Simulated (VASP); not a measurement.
# MnGe23 at 2 levels of theory: results, times and hardware

The system is a supercell of composition MnGe23. A run at the HSE06 level (24 atoms, 2×2×2 k mesh) finished in 80 min in VASP, with 4 MPI ranks on an Intel Xeon 6975P-C (Granite Rapids).

Cell: 24 atoms, edges of 12.001, 8.001 and 8.001 Å, angles of 60°, 22.64 Å³ per atom. Single points with forces, stress and populations, computed with VASP 6.6.1. Settings: plane waves to 350 eV with PAW (Ge_d, Mn_pv); spin-polarised; symmetry off; total moment held. Each one ran with 4 MPI ranks on an Intel Xeon 6975P-C (Granite Rapids).

| Method | k mesh | Largest force (eV/Å) | Net moment (μB) | Wall time | Notes |
| --- | --- | --- | --- | --- | --- |
| PBEsol+U | 2×3×3 | 0.166 | 1.00 | 13 min | U = 3.5 eV on Mn |
| HSE06 | 2×2×2 | 0.177 | 1.00 | 80 min | PRECFOCK = Fast; NKRED = 2 |

No ratio is drawn from the two times, since the runs differ in settings. The time of HSE06 includes a first step with PBE, which took 13 min. A busy host probably lengthened the run of HSE06.

Each step of the HSE06 run was launched with `mpirun -np 4 vasp_std > vasp.out`.

Each time is the wall time of a single run on a shared host, where other jobs can slow it. The results hold for the settings shown, and need not be converged.
